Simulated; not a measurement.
# The cost of calculations on C7H10CuNO2

C7H10CuNO2 has 21 atoms, and is taken here with a charge of −1 and with spin multiplicity 2. A run at the PBE0-D4/def2-TZVP level (415 basis functions) took 33 s, on 4 threads of an Intel Xeon at 2.6 GHz. Every run below took under a minute.

Neighbour distances include: Cu–O 1.95 Å, Cu–C 1.78 Å, C–O 1.27 Å, C–N 1.18 to 1.41 Å. Single points, run with an electronic-structure code. Settings: def2-TZVP (415 functions); unrestricted; no search from other starts. Hardware for each run: 4 threads of an Intel Xeon at 2.6 GHz.

| Method | Energy (hartree) | Wall time | Notes |
| --- | --- | --- | --- |
| PBE-D4 | −2117.90054 | 13 s | started from an earlier run |
| PBE0-D4 | −2117.89353 | 33 s |  |
| r²SCANh-D4 | −2118.37180 | 36 s | started from an earlier run |

No ratio to PBE-D4 is drawn for PBE0-D4 or r²SCANh-D4, because of different settings or a start from an earlier run. The highest filled level lies above zero in at least one run, where the extra charge is then held only by the finite basis.

The PBE0-D4 run was launched with `dft run in.yaml --threads 4 --pin off --events-out ev --progress --plain --max-ram 6963MiB`.

Times are wall-clock times, each measured once on a shared host, where other jobs can slow it. The times of the program are those of a development build of December 2026. The results hold for the settings shown, and need not be converged.
